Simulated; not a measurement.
# The cost of calculations on C2H28Sn13

C2H28Sn13 has 43 atoms, and is taken here as neutral and with spin multiplicity 3, which need not be its ground state. A run at the PBE0-D4/def2-SVP level (506 basis functions) needed 10 s, on one NVIDIA H100 GPU and 2 threads of an AMD EPYC 7R13 (Zen 3). Every run below took under a minute.

Neighbour distances: Sn–Sn 2.81 to 2.82 Å, Sn–C 2.19 Å, Sn–H 1.73 to 1.74 Å, C–H 1.11 Å. Single points, run with an electronic-structure code. Settings: def2-SVP (506 functions); unrestricted; no search from other starts; density fitting; core potential. Each run used one NVIDIA H100 GPU and 2 threads of an AMD EPYC 7R13 (Zen 3).

| Method | Energy (hartree) | Wall time | Notes |
| --- | --- | --- | --- |
| PBE-D4 | −2878.69495 | 10 s | started from an earlier run |
| PBE0-D4 | −2878.86515 | 10 s |  |

No cost ratio is given, since the runs differ in settings.

The PBE0-D4 run was launched with `dft run in.yaml --threads 2 --pin off --events-out ev --progress --plain --max-ram 22528MiB --backend cuda --devices 0, --max-vram 18GiB`.

Each time is the wall time of a single run on a shared host, where other jobs can slow it. Other jobs may have used the GPU too. The times of the program are those of a development build of December 2026. Results belong to these settings; their convergence is not shown here.
